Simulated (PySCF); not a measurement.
# The cost of calculations on C4H3ClSSi

C4H3ClSSi (SMILES C#C[SiH]1C=C(Cl)S1) has 10 atoms, and is taken here as neutral and with spin multiplicity 1. An NMR calculation at the B3LYP/pcSseg-1 level (155 basis functions) needed 14 s in PySCF, on 1 thread of an Arm Neoverse V2. Every run below took under a minute.

Neighbour distances include: Si–S 2.19 Å, C–Cl 1.71 Å, C–S 1.79 Å, Si–C 1.82 to 1.85 Å. NMR calculations, run with PySCF 2.14.0 (with in-house routines). Settings: pcSseg-1 (155 functions); density fitting. Each run used 1 thread of an Arm Neoverse V2.

| Method | Mean C shielding (ppm) | Mean H shielding (ppm) | HOMO–LUMO gap (eV) | Wall time |
| --- | --- | --- | --- | --- |
| B97-D | 66.1 | 27.08 | 3.76 | 19 s |
| KT2 | 72.8 | 26.71 | 3.66 | 19 s |
| B3LYP | 59.0 | 27.04 | 5.26 | 14 s |
| LC-ωPBE | 63.8 | 26.89 | 10.47 | 24 s |
| PBE0 | 64.0 | 26.82 | 5.67 | 14 s |

With matching settings and hardware, PBE0 took about 0.73 times as long as B97-D. A ratio under one can come from fewer iterations or a quieter host.

Times are wall-clock times, each measured once on a host shared with other jobs, which makes it rough. The results hold for the settings shown, and need not be converged.
